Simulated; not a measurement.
# What PBE and CCSD(T) cost for Si2H10O2

Si2H10O2 has 14 atoms, and is taken here as neutral and with spin multiplicity 1. A run at the CCSD(T)/def2-TZVPP level (286 basis functions) needed 2.5 min, on 8 threads of an Arm Neoverse V1. Every run below took under five minutes.

Neighbour distances: Si–Si 2.34 Å, Si–O 1.79 Å, Si–H 1.49 to 1.73 Å, O–H 0.96 to 1.17 Å. No bond of normal length joins Si2H7O and H3O, which come within 1.16 Å. The geometry comes from a search for a transition state. Single points, run with an electronic-structure code. Hardware for each run: 8 threads of an Arm Neoverse V1.

| Method | Basis | Energy (hartree) | Correlation energy (hartree) | HOMO–LUMO gap (eV) | Wall time | Notes |
| --- | --- | --- | --- | --- | --- | --- |
| LDA | def2-TZVPP (286 functions) | −732.01079 | – | – | 0.90 s |  |
| PBE-D4 | def2-TZVPP (286 functions) | −735.01598 | – | – | 1.4 s |  |
| B97M-V | def2-TZVPP (286 functions) | −735.28346 | – | – | 6.5 s |  |
| r²SCAN-D4 | def2-TZVPP (286 functions) | −735.35229 | – | – | 2.8 s |  |
| HF | STO-3G (38 functions) | −724.53684 | – | – | 0.10 s |  |
| B3LYP-D4 | def2-TZVPP (286 functions) | −735.54818 | – | – | 1.8 s |  |
| PBE0-D4 | def2-TZVPP (286 functions) | −735.07386 | – | 6.48 | 2.0 s |  |
| ωB97M-V | def2-TZVPP (286 functions) | −735.35102 | – | – | 6.0 s |  |
| B2PLYP | def2-TZVPP (286 functions) | −735.12273 | – | – | 3.9 s | 12 frozen orbitals |
| MP2 | def2-QZVPP (554 functions) | −734.32455 | −0.88985 | – | 21 s | 12 frozen orbitals |
| RPA@PBE | def2-TZVPP (286 functions) | −734.75405 | −1.41129 | – | 3.7 s | 12 frozen orbitals |
| CCSD(T) | def2-TZVPP (286 functions) | −734.31988 | −0.91074 | – | 2.5 min | 12 frozen orbitals |

At the same numerical settings on the same kind of machine, B2PLYP/def2-TZVPP took about 2.9 times as long as PBE-D4/def2-TZVPP, RPA@PBE/def2-TZVPP about 2.7 times and CCSD(T)/def2-TZVPP about 110 times. No ratio to PBE-D4/def2-TZVPP is drawn for MP2/def2-QZVPP, since the runs differ in settings.

The CCSD(T)/def2-TZVPP run was launched with `dft run in.yaml --threads 8 --pin off --events-out ev --progress --plain --max-ram 19148MiB`.

Times are wall-clock times, each measured once on a shared host, where other jobs can slow it. The times of the program are those of a development build of December 2026. Unless noted, its times include a search for a lower state from other starts. Results belong to these settings; their convergence is not shown here.
